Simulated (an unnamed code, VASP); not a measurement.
# What PBE and HSE06 cost for PbS2

The system is a crystal of composition PbS2. A run at the HSE06 level (6 atoms, 6×6×2 k mesh) took 2.3 h in VASP, with 1 MPI rank on an Intel Xeon.

Cell: 6 atoms, space group P6_3/mmc, edges of 3.819, 3.819 and 10.951 Å, angles of 90°, 90° and 120°, 23.06 Å³ per atom. Single points with forces and stress, run with VASP 6.6.1. Settings: a 6×6×2 k mesh; no spin polarisation.

| Method | Basis | Gap (eV) | Pressure (GPa) | Largest force (eV/Å) | Wall time | Hardware | Notes |
| --- | --- | --- | --- | --- | --- | --- | --- |
| LDA | PAW (Pb_d, S), 500 eV | none | −2.7 | 0.140 | 38 s | 1 MPI rank, Intel Xeon (Emerald Rapids) |  |
| PBE | PAW (Pb_d, S), 500 eV | none | 2.9 | 0.265 | 38 s | 1 MPI rank, Intel Xeon (Emerald Rapids) | also fields on a grid |
| HSE06 | PAW (Pb_d, S), 400 eV | none | −0.7 | 0.059 | 2.3 h | 1 MPI rank, Intel Xeon |  |

No ratio to PBE is drawn for HSE06, since the runs differ in hardware and settings. The time of HSE06 includes a first step with PBE, which took 40 s.

Starting cell: 6 atoms, space group P6_3/mmc, edges of 3.807, 3.807 and 10.757 Å, angles of 90°, 90° and 120°, 22.50 Å³ per atom. Relaxation of cell and atoms, computed with the unnamed code. Further output: fields on a grid. Settings: plane waves to 500 eV with PAW; a 12×12×2 k mesh; no spin polarisation; r²SCAN+rVV10. Result: relaxed volume 23.06 Å³/atom, no gap.

Each step of the HSE06 run was launched with `mpirun -np 1 vasp_std > vasp.out`.

Times are wall-clock times, each measured once on a shared host, where other jobs can slow it. The unnamed code was a development build of December 2026. The results hold for the settings shown, and need not be converged.
